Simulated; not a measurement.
# Timings for CH5BLiN: PBE, CCSD(T) and more

CH5BLiN has 9 atoms, and is taken here as neutral and with spin multiplicity 1. A run at the CCSD(T)/def2-TZVPP level (182 basis functions) needed 37 s, on 2 threads of an Arm Neoverse V1. Every run below took under a minute.

Neighbour distances include: C–N 1.43 Å, B–C 1.45 Å, Li–C 2.10 Å, Li–B 2.09 Å. Single points, computed with an electronic-structure code. Settings: def2-TZVPP (182 functions). Hardware for each run: 2 threads of an Arm Neoverse V1.

| Method | Energy (hartree) | Correlation energy (hartree) | HOMO–LUMO gap (eV) | Wall time | Notes |
| --- | --- | --- | --- | --- | --- |
| PBE-D4 | −128.07973 | – | – | 1.9 s |  |
| r²SCAN-D4 | −128.18604 | – | – | 4.1 s |  |
| B3LYP-D4 | −128.29184 | – | – | 2.8 s |  |
| PBE0-D4 | −128.09764 | – | 3.41 | 2.5 s |  |
| ωB97M-V | −128.19341 | – | – | 9.5 s |  |
| CCSD(T) | −127.98123 | −0.60670 | – | 37 s | 3 frozen orbitals |

On like hardware and at like settings, r²SCAN-D4 took about 2.1 times as long as PBE-D4, ωB97M-V about 4.9 times and CCSD(T) about 19 times.

The CCSD(T) run was launched with `dft run in.yaml --threads 2 --pin off --events-out ev --progress --plain --max-ram 4352MiB`.

Times are wall-clock times, each measured once on a shared host, where other jobs can slow it. The program was a development build of December 2026, and later builds may differ in speed. Unless noted, its times include a search for a lower state from other starts. Results belong to these settings; their convergence is not shown here.
